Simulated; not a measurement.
# How long does CCSD(T) take for CH4BBrSi?

CH4BBrSi (SMILES Br[SiH]1BC1) has 8 atoms, and is taken here as neutral and with spin multiplicity 1. A run at the CCSD(T)/def2-TZVPP level (208 basis functions) needed 3.8 min, on 2 threads of an Arm Neoverse N1.

Neighbour distances include: Si–Br 2.21 Å, Si–C 2.04 Å, B–Si 1.89 Å, B–C 1.48 Å. Single points, computed with an electronic-structure code. Each one ran with 2 threads of an Arm Neoverse N1.

| Method | Basis | Energy (hartree) | Correlation energy (hartree) | HOMO–LUMO gap (eV) | Dipole (D) | Wall time | Notes |
| --- | --- | --- | --- | --- | --- | --- | --- |
| LDA | def2-TZVPP (208 functions) | −2923.64049 | – | 3.58 | – | 2.7 s |  |
| revPBE-D4 | def2-TZVPP (208 functions) | −2928.74305 | – | 3.70 | – | 5.0 s |  |
| B97M-V | def2-TZVPP (208 functions) | −2928.50177 | – | 4.15 | – | 25 s |  |
| r²SCAN-D4 | def2-TZVPP (208 functions) | −2928.94149 | – | 4.09 | 1.38 | 13 s | also forces |
| HSE06-D4 | def2-TZVPP (208 functions) | −2928.51649 | – | 4.84 | – | 8.0 s |  |
| PBE0-D4 | def2-TZVPP (208 functions) | −2928.52321 | – | 5.61 | – | 7.5 s |  |
| r²SCAN0-D4 | def2-TZVPP (208 functions) | −2928.93100 | – | 5.86 | – | 14 s |  |
| PBE-QIDH | def2-TZVPP (208 functions) | −2928.10925 | – | – | – | 15 s | 16 frozen orbitals |
| MP2 | x2c-TZVPPall (208 functions) | −2959.55935 | −0.66933 | – | – | 21 s | 16 frozen orbitals; also forces |
| RPA@PBE | def2-TZVPP (208 functions) | −2927.27653 | −1.09302 | – | – | 11 s | 16 frozen orbitals |
| CCSD(T) | def2-TZVPP (208 functions) | −2926.96207 | −0.72910 | – | – | 3.8 min | 16 frozen orbitals |

With matching settings and hardware, PBE-QIDH/def2-TZVPP took about 5.5 times as long as LDA/def2-TZVPP, RPA@PBE/def2-TZVPP about 4.1 times and CCSD(T)/def2-TZVPP about 85 times. No ratio to LDA/def2-TZVPP is drawn for r²SCAN-D4/def2-TZVPP or MP2/x2c-TZVPPall, since the runs differ in settings.

The CCSD(T)/def2-TZVPP run was launched with `dft run in.yaml --threads 2 --pin off --events-out ev --progress --plain --max-ram 4352MiB`.

Each time is the wall time of a single run on a host shared with other jobs, which makes it rough. The program was a development build of December 2026, and later builds may differ in speed. Unless noted, its times include a search for a lower state from other starts. The results hold for the settings shown, and need not be converged.
